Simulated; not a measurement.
How long does CCSD(T) take for CH5AlBF?

CH5AlBF has 9 atoms, and is taken here as neutral and with spin multiplicity 1. A run at the CCSD(T)/def2-TZVPP level (205 basis functions) finished in 71 s, on 2 threads of an Arm Neoverse V2. Every run below took under five minutes.

Neighbour distances include: Al–F 1.90 Å, Al–C 2.03 Å, C–F 1.53 Å, B–C 1.46 Å. Single points, run with an electronic-structure code. Hardware for each run: 2 threads of an Arm Neoverse V2.

Method     Basis                       Energy (hartree)  Correlation energy (hartree)  HOMO–LUMO gap (eV)  Dipole (D)  Wall time  Notes
LDA        def2-TZVPP (205 functions)  −405.89574        –                             5.07                –           1.3 s
revPBE-D4  def2-TZVPP (205 functions)  −408.17859        –                             5.18                –           2.4 s
B97M-V     def2-TZVPP (205 functions)  −408.19466        –                             5.69                –           12 s
r²SCAN-D4  def2-TZVPP (205 functions)  −408.15980        –                             5.72                0.98        6.5 s      also forces
HSE06-D4   def2-TZVPP (205 functions)  −407.95722        –                             6.49                –           3.3 s
PBE0-D4    def2-TZVPP (205 functions)  −407.97235        –                             7.26                –           3.0 s
ωB97X-V    def2-TZVPP (205 functions)  −408.17965        –                             11.56               –           9.0 s
B2PLYP     def2-TZVPP (205 functions)  −408.03296        –                             –                   –           6.0 s      8 frozen orbitals
MP2        def2-QZVPP (391 functions)  −407.52310        −0.65607                      –                   –           21 s       8 frozen orbitals
RPA@PBE    def2-TZVPP (205 functions)  −407.84119        −1.04251                      –                   –           5.5 s      8 frozen orbitals
CCSD(T)    def2-TZVPP (205 functions)  −407.52167        −0.66993                      –                   –           71 s       8 frozen orbitals

With matching settings and hardware, B2PLYP/def2-TZVPP took about 4.6 times as long as LDA/def2-TZVPP, RPA@PBE/def2-TZVPP about 4.2 times and CCSD(T)/def2-TZVPP about 55 times. No ratio to LDA/def2-TZVPP is drawn for r²SCAN-D4/def2-TZVPP or MP2/def2-QZVPP, since the runs differ in settings.

The CCSD(T)/def2-TZVPP run was launched with:
    dft run in.yaml --threads 2 --pin off --events-out ev --progress --plain --max-ram 4352MiB

Times are wall-clock times, each measured once on a shared host, where other jobs can slow it. The times of the program are those of a development build of December 2026. Unless noted, its times include a search for a lower state from other starts. The results hold for the settings shown, and need not be converged.
